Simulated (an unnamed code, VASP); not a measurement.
The cost of calculations on LiHS

The system is a crystal of composition LiHS. A run at the PBE0 level (12 atoms, 4×4×2 k mesh) needed 45 min in VASP, with 1 MPI rank on an Intel Xeon.

Starting cell: 12 atoms, space group Pmc2_1, edges of 6.149, 3.938 and 7.834 Å, angles of 90°, 15.81 Å³ per atom. Relaxations of cell and atoms, run with the unnamed code. Settings: no spin polarisation.

Method  Basis                         k mesh  Relaxed volume (Å³/atom)  Gap (eV)  Hardware                                                Notes
PBEsol  PAW, 420 eV                   4×6×4   15.21                     3.27      1 thread, Arm Neoverse V2                               also fields on a grid
r²SCAN  PAW (an earlier set), 500 eV  4×8×4   15.71                     3.99      4 threads, Intel Xeon Platinum 8488C (Sapphire Rapids)

Another cell: 12 atoms, space group Pmc2_1, edges of 6.112, 3.928 and 7.853 Å, angles of 90°, 15.71 Å³ per atom. Single points with forces and stress, run with VASP 6.6.1. Settings: no spin polarisation. Each run used 1 MPI rank on an Intel Xeon.

Method  Basis                      k mesh  Gap (eV)  Pressure (GPa)  Largest force (eV/Å)  Wall time  Notes
r²SCAN  PAW (H, Li_sv, S), 830 eV  6×8×4   4.01      −0.2            0.035                 32 min
PBE0    PAW (H, Li_sv, S), 650 eV  4×4×2   5.46      −0.2            0.125                 45 min     PRECFOCK = Fast

No ratio is drawn from the two times, since the runs differ in settings. The times of r²SCAN and PBE0 include a first step with PBE, which took 8.7 min and 2.1 min.

Each step of the PBE0 run was launched with:
    mpirun -np 1 vasp_std > vasp.out

Times are wall-clock times, each measured once on a host shared with other jobs, which makes it rough. The unnamed code was a development build of December 2026. Gaps are read on the k mesh, which can miss the band edges. The results hold for the settings shown, and need not be converged.
